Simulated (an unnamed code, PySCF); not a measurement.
C5H8 at 15 levels of theory: results, times and hardware

C5H8 (SMILES C=CC1CC1) has 13 atoms, and is taken here as neutral and with spin multiplicity 1. A run at the CCSD(T)/def2-TZVPP level (267 basis functions) needed 1.7 min in the unnamed code, on 4 threads of an Intel Xeon Platinum 8259CL (Cascade Lake).

Neighbour distances: C–C 1.33 to 1.51 Å, C–H 1.08 to 1.09 Å. Single points, run with the unnamed code.

Method     Basis                          Energy (hartree)  Correlation energy (hartree)  HOMO–LUMO gap (eV)  Dipole (D)  Wall time  Hardware                                              Notes
LDA        def2-TZVPP (267 functions)     −193.51760        –                             5.13                –           1.6 s      4 threads, Intel Xeon Platinum 8259CL (Cascade Lake)
revPBE-D4  def2-TZVPP (267 functions)     −195.33694        –                             5.21                –           2.5 s      4 threads, Intel Xeon Platinum 8259CL (Cascade Lake)
B97M-V     def2-TZVPP (267 functions)     −195.37366        –                             5.68                –           8.0 s      4 threads, Intel Xeon Platinum 8259CL (Cascade Lake)
r²SCAN-D4  def2-TZVPP (267 functions)     −195.24272        –                             5.61                0.67        4.6 s      4 threads, Intel Xeon Platinum 8259CL (Cascade Lake)  also forces
HF         d-aug-cc-pVDZ (264 functions)  −193.96340        –                             –                   –           3.6 s      1 thread, AMD EPYC 9R45 (Zen 5)
HSE06-D4   def2-TZVPP (267 functions)     −195.11665        –                             6.51                –           2.9 s      4 threads, Intel Xeon Platinum 8259CL (Cascade Lake)
PBE0-D4    def2-TZVPP (267 functions)     −195.12945        –                             7.29                –           2.8 s      4 threads, Intel Xeon Platinum 8259CL (Cascade Lake)
ωB97X-V    def2-TZVPP (267 functions)     −195.30899        –                             11.78               –           7.0 s      4 threads, Intel Xeon Platinum 8259CL (Cascade Lake)
B2PLYP     def2-TZVPP (267 functions)     −195.17725        –                             –                   –           7.0 s      4 threads, Intel Xeon Platinum 8259CL (Cascade Lake)  5 frozen orbitals
MP2        def2-QZVPP (525 functions)     −194.90511        −0.88165                      –                   –           26 s       4 threads, Intel Xeon Platinum 8259CL (Cascade Lake)  5 frozen orbitals
RPA@PBE    def2-TZVPP (267 functions)     −195.34551        −1.37474                      –                   –           5.5 s      4 threads, Intel Xeon Platinum 8259CL (Cascade Lake)  5 frozen orbitals
CCSD(T)    def2-TZVPP (267 functions)     −194.92592        −0.91127                      –                   –           1.7 min    4 threads, Intel Xeon Platinum 8259CL (Cascade Lake)  5 frozen orbitals

At the same numerical settings on the same kind of machine, B2PLYP/def2-TZVPP took about 4.2 times as long as LDA/def2-TZVPP, RPA@PBE/def2-TZVPP about 3.3 times and CCSD(T)/def2-TZVPP about 63 times. No ratio to LDA/def2-TZVPP is drawn for r²SCAN-D4/def2-TZVPP or MP2/def2-QZVPP, since the runs differ in settings.

Another geometry was used too. Neighbour distances: C–C 1.32 to 1.51 Å, C–H 1.08 Å. Single points, run with PySCF 2.14.0. Settings: cc-pVDZ (110 functions). Each one ran with 1 thread of an Intel Xeon at 2.7 GHz.

Method   Energy (hartree)  Correlation energy (hartree)  HOMO–LUMO gap (eV)  Dipole (D)  Notes
PBE      −195.02207        –                             5.33                0.59
r²SCAN   −195.17528        –                             5.73                0.60
B3LYP    −195.29815        –                             7.04                0.54
B2PLYP   −195.06448        –                             –                   –           5 frozen orbitals
CCSD(T)  −194.71846        −0.76284                      –                   –           5 frozen orbitals

The CCSD(T)/def2-TZVPP run was launched with:
    dft run in.yaml --threads 4 --pin off --events-out ev --progress --plain --max-ram 10444MiB

Times are wall-clock times, each measured once on a host shared with other jobs, which makes it rough. The times of the unnamed code are those of a development build of December 2026. Unless noted, its times include a search for a lower state from other starts. The results hold for the settings shown, and need not be converged.
